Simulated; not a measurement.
# How long does r²SCAN take for B2BiSb?

The system is a crystal of composition B2BiSb. A run at the r²SCAN level (8 atoms, 6×6×6 k mesh) took 16 s, on 2 threads of an Arm Neoverse V2. Every run below took under a minute.

Cell: 8 atoms, space group I-42d, edges of 6.569 Å, angles of 131.8°, 131.8° and 70.6°, 19.31 Å³ per atom. Single points with forces and stress, computed with an electronic-structure code. Settings: a 6×6×6 k mesh; no spin polarisation. Each one ran with 2 threads of an Arm Neoverse V2.
- PBE (plane waves to 420 eV with PAW; also bands on a path): 10 s; gap 0.71 eV, pressure 1.3 GPa
- r²SCAN (plane waves to 500 eV with PAW): 16 s; gap 0.84 eV, pressure 0.0 GPa

No cost ratio is given, since the runs differ in settings.

The r²SCAN run was launched with `dft run input.yaml --threads 2 --pin off --max-ram 3686MiB --backend cpu --events-out ev --progress --plain --runs-dir out`.

Each time is the wall time of a single run on a shared host, where other jobs can slow it. The times of the program are those of a development build of December 2026. Gaps are read on the k mesh, which can miss the band edges. Results belong to these settings; their convergence is not shown here.
